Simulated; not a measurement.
# How long does PBE0 take for AlN2H9?

AlN2H9 has 12 atoms, and is taken here with a charge of +1 and with spin multiplicity 2. A run at the PBE0-D4/def2-TZVP level (153 basis functions) finished in 2.4 s, on 4 threads of an Arm Neoverse V2, building on an earlier run. Every run below took under ten seconds.

Neighbour distances: Al–N 2.19 Å, Al–H 1.64 Å, N–H 1.03 Å. Single points, run with an electronic-structure code. Settings: def2-TZVP (153 functions); unrestricted; no search from other starts; started from an earlier run. Hardware for each run: 4 threads of an Arm Neoverse V2.

| Method | Energy (hartree) | Wall time |
| --- | --- | --- |
| PBE-D4 | −356.82433 | 1.8 s |
| r²SCAN-D4 | −357.01027 | 4.3 s |
| PBE0-D4 | −356.84988 | 2.4 s |

No ratio to PBE-D4 is drawn for r²SCAN-D4 or PBE0-D4, because of a start from an earlier run.

The PBE0-D4 run was launched with `dft run in.yaml --threads 4 --pin off --events-out ev --progress --plain --max-ram 3916MiB`.

Each time is the wall time of a single run on a shared host, where other jobs can slow it. The program was a development build of December 2026, and later builds may differ in speed. Results belong to these settings; their convergence is not shown here.
